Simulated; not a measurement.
# LiCd3: results and run times by method

The system is a crystal of composition LiCd3. A relaxation of cell and atoms at the r²SCAN level (8 atoms, 9×9×8 k mesh) finished in 1.7 min, on 1 thread of an AMD EPYC 9R14 (Zen 4).

Starting cell: 8 atoms, space group P6_3/mmc, edges of 6.110, 6.110 and 4.849 Å, angles of 90°, 90° and 120°, 19.60 Å³ per atom. Relaxations of cell and atoms, run with an electronic-structure code. Settings: no spin polarisation.

| Method | Basis | k mesh | Relaxed volume (Å³/atom) | Gap (eV) | Wall time | Hardware |
| --- | --- | --- | --- | --- | --- | --- |
| PBE | PAW, 420 eV | 6×6×8 | 20.36 | none | 1.9 min | 1 thread, Arm Neoverse V1 |
| r²SCAN | PAW, 500 eV | 9×9×8 | 19.55 | none | 1.7 min | 1 thread, AMD EPYC 9R14 (Zen 4) |

No ratio is drawn from the two times, since the runs differ in hardware and settings.

The r²SCAN run was launched with `dft run input.yaml --threads 1 --pin off --max-ram 2560MiB --backend cpu --events-out ev --progress --plain --runs-dir out`.

Each time is the wall time of a single run on a host shared with other jobs, which makes it rough. The program was a development build of December 2026, and later builds may differ in speed. Results belong to these settings; their convergence is not shown here.
